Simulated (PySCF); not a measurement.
# How long does PBE0 take for C12H18O?

C12H18O (SMILES C#CC(C)CC(CC(C)C#C)OC) has 31 atoms, and is taken here as neutral and with spin multiplicity 1. An NMR calculation at the PBE0/6-31G* level (218 basis functions) finished in 47 s in PySCF, on 1 thread of an Intel Xeon 6975P-C (Granite Rapids). Every run below took under five minutes.

Neighbour distances: C–O 1.40 to 1.42 Å, C–C 1.20 to 1.54 Å, C–H 1.05 to 1.10 Å. NMR calculation, computed with PySCF 2.14.0 (with in-house routines). Settings: 6-31G* (218 functions); density fitting. PBE0 took 47 s on 1 thread of an Intel Xeon 6975P-C (Granite Rapids). Result: mean C shielding 146.1 ppm, mean H shielding 30.24 ppm, HOMO–LUMO gap 8.84 eV.

Another geometry was used too. Neighbour distances: C–O 1.41 to 1.42 Å, C–C 1.20 to 1.54 Å, C–H 1.06 to 1.11 Å. Single point, run with PySCF 2.14.0 (with in-house routines). Settings: 6-31G* (218 functions); density fitting. HSE06 took 62 s on 1 thread of an Intel Xeon 6975P-C (Granite Rapids). Result: energy −542.56275 hartree, HOMO–LUMO gap 7.93 eV, dipole 1.12 D.

Times are wall-clock times, each measured once on a host shared with other jobs, which makes it rough. The results hold for the settings shown, and need not be converged.
